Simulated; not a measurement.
# CH4CaFN at 2 levels of theory: results, times and hardware

CH4CaFN (SMILES [CH2-][NH2+][Ca][F]) has 8 atoms, and is taken here as neutral and with spin multiplicity 1. A run at the r²SCAN-D4/def2-SVP level (86 basis functions) finished in 2.5 s, on 2 threads of an Arm Neoverse V1. Every run below took under ten seconds.

Neighbour distances include: Ca–F 1.88 Å, Ca–N 2.59 Å, C–N 1.39 Å, N–H 1.02 Å. Single points, computed with an electronic-structure code. Each one ran with 2 threads of an Arm Neoverse V1.

| Method | Basis | Energy (hartree) | Wall time | Notes |
| --- | --- | --- | --- | --- |
| r²SCAN-D4 | def2-SVP (86 functions) | −872.30694 | 2.5 s | no search from other starts |
| HF | STO-3G (32 functions) | −861.19749 | 0.18 s |  |

No cost ratio is given, since the runs differ in settings.

The r²SCAN-D4/def2-SVP run was launched with `dft run input.yaml --threads 2 --pin off --max-ram 4350MiB --events-out events.jsonl --progress --plain --runs-dir runs`.

Each time is the wall time of a single run on a shared host, where other jobs can slow it. The times of the program are those of a development build of December 2026. Unless noted, its times include a search for a lower state from other starts. The results hold for the settings shown, and need not be converged.
